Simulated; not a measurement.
# The cost of calculations on EuVO4

The system is a crystal of composition EuVO4. A run at the r²SCAN level (12 atoms, 6×6×6 k mesh) took 1.9 min, on 4 threads of an Intel Xeon at 2.7 GHz. Every run below took under five minutes.

Cell: 12 atoms, space group I4_1/a, edges of 6.743 Å, angles of 135.5°, 135.5° and 64.8°, 12.39 Å³ per atom. Single points with forces, stress and populations, computed with an electronic-structure code. Settings: a 6×6×6 k mesh; spin-polarised.
- PBE+U (plane waves to 420 eV with PAW; U = 6 eV on Eu; started from an earlier run): 9.2 s on 8 threads of an Arm Neoverse V1; gap 1.38 eV, pressure 2.8 GPa, largest force 0.118 eV/Å, net moment 12.00 μB
- PBEsol (plane waves to 420 eV with PAW): 20 s on 4 threads of an Intel Xeon 6975P-C (Granite Rapids); no gap, pressure −2.6 GPa, largest force 0.120 eV/Å, net moment 12.00 μB
- r²SCAN (plane waves to 500 eV with PAW; also field gradients): 1.9 min on 4 threads of an Intel Xeon at 2.7 GHz; gap 0.45 eV, pressure −1.4 GPa, largest force 0.211 eV/Å, net moment 12.00 μB

No ratio to PBE+U is drawn for r²SCAN, since the runs differ in hardware and settings.

The r²SCAN run was launched with `dft run input.yaml --threads 4 --pin off --max-ram 10240MiB --backend cpu --events-out ev --progress --plain --runs-dir out`.

Times are wall-clock times, each measured once on a host shared with other jobs, which makes it rough. The times of the program are those of a development build of December 2026. With spin, its times can include a search for a lower state. Gaps are read on the k mesh, which can miss the band edges. Results belong to these settings; their convergence is not shown here.
